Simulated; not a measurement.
CH2GeTe: results and run times by method

CH2GeTe (SMILES [CH2]=[Ge]=[Te]) has 5 atoms, and is taken here as neutral and with spin multiplicity 1. A run at the CCSD(T)/def2-TZVPP level (157 basis functions) took 63 s, on 2 threads of an Arm Neoverse V1.

Neighbour distances: Ge–Te 2.33 Å, Ge–C 1.76 Å, C–H 1.09 Å. Single points, run with an electronic-structure code. Settings: core potential. Each run used 2 threads of an Arm Neoverse V1.

Method   Basis                       Energy (hartree)  Correlation energy (hartree)  HOMO–LUMO gap (eV)  Dipole (D)  Wall time  Notes
PBE0     def2-TZVPD (168 functions)  −2384.01562       –                             3.69                0.47        5.4 s      also forces
CCSD(T)  def2-TZVPP (157 functions)  −2382.24852       −0.87756                      –                   –           63 s       14 frozen orbitals

No cost ratio is given, since the runs differ in settings.

Another geometry was used too. Neighbour distances: Ge–Te 2.38 Å, Ge–C 1.86 Å, C–H 1.09 Å. Single point, computed with an electronic-structure code. Settings: def2-SVP (82 functions); no search from other starts; core potential. r²SCAN-D4 took 1.4 s on 2 threads of an Arm Neoverse V1. Result: energy −2384.07126 hartree.

The CCSD(T)/def2-TZVPP run was launched with:
    dft run input.yaml --threads 2 --pin off --max-ram 4350MiB --events-out events.jsonl --progress --plain --runs-dir runs

Times are wall-clock times, each measured once on a host shared with other jobs, which makes it rough. The times of the program are those of a development build of December 2026. Unless noted, its times include a search for a lower state from other starts. The results hold for the settings shown, and need not be converged.
